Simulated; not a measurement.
# How long does r²SCAN take for InNH4S2?

InNH4S2 (SMILES [NH2][InH][S]S) has 8 atoms, and is taken here as neutral and with spin multiplicity 1. A run at the r²SCAN-D4/def2-SVP level (96 basis functions) needed 0.70 s, on 2 threads of an AMD EPYC 9B45 (Zen 5). Every run below took under ten seconds.

Neighbour distances include: In–S 2.46 Å, In–N 2.05 Å, S–S 2.05 Å, In–H 1.74 Å. Single points, run with an electronic-structure code. Hardware for each run: 2 threads of an AMD EPYC 9B45 (Zen 5).
- r²SCAN-D4 (def2-SVP, 96 functions; no search from other starts; core potential): 0.70 s; energy −1043.38270 hartree, HOMO–LUMO gap 3.64 eV
- HF (STO-3G, 54 functions): 0.26 s; energy −6525.32782 hartree

No cost ratio is given, since the runs differ in settings.

The r²SCAN-D4/def2-SVP run was launched with `dft run input.yaml --threads 2 --pin off --max-ram 5220MiB --events-out events.jsonl --progress --plain --runs-dir runs`.

Each time is the wall time of a single run on a host shared with other jobs, which makes it rough. The program was a development build of December 2026, and later builds may differ in speed. Unless noted, its times include a search for a lower state from other starts. The results hold for the settings shown, and need not be converged.
